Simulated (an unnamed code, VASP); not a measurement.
# The cost of calculations on TiRu3

The system is a crystal of composition TiRu3. A run at the r²SCAN level (4 atoms, 10×10×10 k mesh) took 11 min in VASP, with 1 MPI rank on an AMD EPYC (Zen 5).

Starting cell: 4 atoms, space group I4/mmm, edges of 4.923 Å, angles of 135.6°, 135.6° and 64.7°, 14.42 Å³ per atom. Relaxation of cell and atoms, run with the unnamed code. Settings: plane waves to 420 eV with PAW; an 18×18×18 k mesh; no spin polarisation; PBE. Result: relaxed volume 14.31 Å³/atom, no gap.

Another cell: 4 atoms, space group I4/mmm, edges of 3.808, 3.808 and 4.726 Å, angles of 66.2°, 66.2° and 90°, 14.08 Å³ per atom. Single point with forces and stress, run with VASP 6.6.1. Settings: plane waves to 550 eV with PAW (Ru_pv, Ti_sv); a 10×10×10 k mesh; no spin polarisation. r²SCAN took 11 min with 1 MPI rank on an AMD EPYC (Zen 5). Result: no gap, pressure 0.3 GPa.

The time of r²SCAN includes a first step with PBE, which took 2.6 min.

Each step of the r²SCAN run was launched with `mpirun -np 1 vasp_std > vasp.out`.

Each time is the wall time of a single run on a host shared with other jobs, which makes it rough. The unnamed code was a development build of December 2026. The results hold for the settings shown, and need not be converged.
